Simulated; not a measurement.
# How long does CCSD(T) take for SiHSeO?

SiHSeO has 4 atoms, and is taken here as neutral and with spin multiplicity 2. A run at the CCSD(T)/def2-TZVPP level (135 basis functions) needed 87 s, on 2 threads of an Arm Neoverse V2. Every run below took under five minutes.

Neighbour distances: Si–Se 2.30 Å, Se–O 1.69 Å, Si–H 1.53 Å. Single points, run with an electronic-structure code. Settings: def2-TZVPP (135 functions); unrestricted. Each run used 2 threads of an Arm Neoverse V2.

| Method | Energy (hartree) | Correlation energy (hartree) | Wall time | Notes |
| --- | --- | --- | --- | --- |
| PBE-D4 | −2766.25060 | – | 8.0 s |  |
| r²SCAN-D4 | −2766.74785 | – | 19 s |  |
| B3LYP-D4 | −2766.88431 | – | 7.5 s |  |
| PBE0-D4 | −2766.33740 | – | 10 s |  |
| ωB97M-V | −2766.64526 | – | 32 s |  |
| CCSD(T) | −2764.80633 | −0.62604 | 87 s | 15 frozen orbitals |

No ratio to PBE-D4 is drawn for the higher levels, because of different settings or searches for a lower state. ⟨S²⟩ of the unrestricted determinant reaches 0.91, against 0.75 for a pure spin state. The T1 diagnostic reaches 0.048, so coupled cluster is less dependable here than usual.

The CCSD(T) run was launched with `dft run in.yaml --threads 2 --pin off --events-out ev --progress --plain --max-ram 4352MiB`.

Each time is the wall time of a single run on a shared host, where other jobs can slow it. The program was a development build of December 2026, and later builds may differ in speed. Unless noted, its times include a search for a lower state from other starts. Results belong to these settings; their convergence is not shown here.
